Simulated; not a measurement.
# The cost of calculations on Zr3O6

Zr3O6 has 9 atoms, and is taken here with a charge of −1 and with spin multiplicity 2. A run at the PBE0-D4/def2-TZVP level (306 basis functions) took 25 s, on 4 threads of an Arm Neoverse V1. Every run below took under a minute.

Neighbour distances: Zr–Zr 3.12 to 3.15 Å, Zr–O 1.78 to 2.23 Å. Single points, computed with an electronic-structure code. Settings: def2-TZVP (306 functions); unrestricted; no search from other starts; core potential. Each run used 4 threads of an Arm Neoverse V1.
- PBE-D4 (started from an earlier run): 12 s; energy −592.95579 hartree
- r²SCAN-D4 (started from an earlier run): 28 s; energy −593.21660 hartree
- PBE0-D4: 25 s; energy −592.82370 hartree

No ratio to PBE-D4 is drawn for r²SCAN-D4 or PBE0-D4, because of different settings or a start from an earlier run.

The PBE0-D4 run was launched with `dft run in.yaml --threads 4 --pin off --events-out ev --progress --plain --max-ram 6963MiB`.

Times are wall-clock times, each measured once on a shared host, where other jobs can slow it. The times of the program are those of a development build of December 2026. Results belong to these settings; their convergence is not shown here.
